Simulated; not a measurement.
# Timings for Cu16Ga16BiSe31: PBEsol and HSE06

The system is a supercell of composition Cu16Ga16BiSe31. A run at the HSE06 level (64 atoms, 1×1×1 shifted k mesh) finished in 1.8 min, on one NVIDIA GB200 GPU and 8 threads of an Arm Neoverse V2. Every run below took under five minutes.

Cell: 64 atoms, edges of 11.140, 11.140 and 11.071 Å, angles of 90°, 21.47 Å³ per atom. Single point with forces, populations and analysis of states, run with an electronic-structure code. Settings: plane waves to 420 eV with PAW; a 1×1×1 shifted k mesh; spin-polarised; symmetry off. HSE06 took 1.8 min on one NVIDIA GB200 GPU and 8 threads of an Arm Neoverse V2. Result: largest force 0.493 eV/Å.

At one k point in this cell, the results of HSE06 may be off.

Starting cell: 64 atoms, edges of 11.140, 11.140 and 11.071 Å, angles of 90°, 21.47 Å³ per atom. Its atoms' positions may differ from those above. Relaxation of the atoms, computed with an electronic-structure code. Further output: populations. Settings: plane waves to 420 eV with PAW; a 1×1×1 shifted k mesh; spin-polarised; symmetry off. PBEsol took 10 s on one NVIDIA GB200 GPU and 8 threads of an Arm Neoverse V2. Result: gap 0.19 eV, net moment 1.00 μB.

The HSE06 run was launched with `dft run in.yaml --threads 8 --pin off --max-ram 118750MiB --runs-dir r --events-out ev --progress --plain --backend cuda --devices 0, --max-vram 170GiB`.

Times are wall-clock times, each measured once on a shared host, where other jobs can slow it. Other jobs may have used the GPU too. The program was a development build of December 2026, and later builds may differ in speed. With spin, its times can include a search for a lower state. Gaps lie between the cell's highest filled and lowest empty level on the k mesh. Results belong to these settings; their convergence is not shown here.
